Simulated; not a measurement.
# CH4ClSn: results and run times by method

CH4ClSn has 7 atoms, and is taken here with a charge of +1 and with spin multiplicity 1. A run at the CCSD(T)/def2-TZVPP level (179 basis functions) finished in 70 s, on 2 threads of an Arm Neoverse V2. Every run below took under five minutes.

Neighbour distances include: Sn–Cl 2.68 Å, Sn–C 1.97 Å, Sn–H 1.68 Å, Cl–H 1.29 Å. Single points, run with an electronic-structure code. Settings: def2-TZVPP (179 functions); core potential. Hardware for each run: 2 threads of an Arm Neoverse V2.

| Method | Energy (hartree) | Correlation energy (hartree) | HOMO–LUMO gap (eV) | Wall time | Notes |
| --- | --- | --- | --- | --- | --- |
| PBE-D4 | −714.44771 | – | – | 2.1 s |  |
| r²SCAN-D4 | −714.71228 | – | – | 4.6 s |  |
| B3LYP-D4 | −714.78819 | – | – | 2.6 s |  |
| PBE0-D4 | −714.49113 | – | 3.91 | 3.0 s |  |
| ωB97M-V | −714.58029 | – | – | 8.5 s |  |
| CCSD(T) | −713.47229 | −0.74389 | – | 70 s | 10 frozen orbitals |

On like hardware and at like settings, r²SCAN-D4 took about 2.2 times as long as PBE-D4, ωB97M-V about 4.1 times and CCSD(T) about 34 times.

The CCSD(T) run was launched with `dft run in.yaml --threads 2 --pin off --events-out ev --progress --plain --max-ram 4352MiB`.

Each time is the wall time of a single run on a host shared with other jobs, which makes it rough. The times of the program are those of a development build of December 2026. Unless noted, its times include a search for a lower state from other starts. The results hold for the settings shown, and need not be converged.
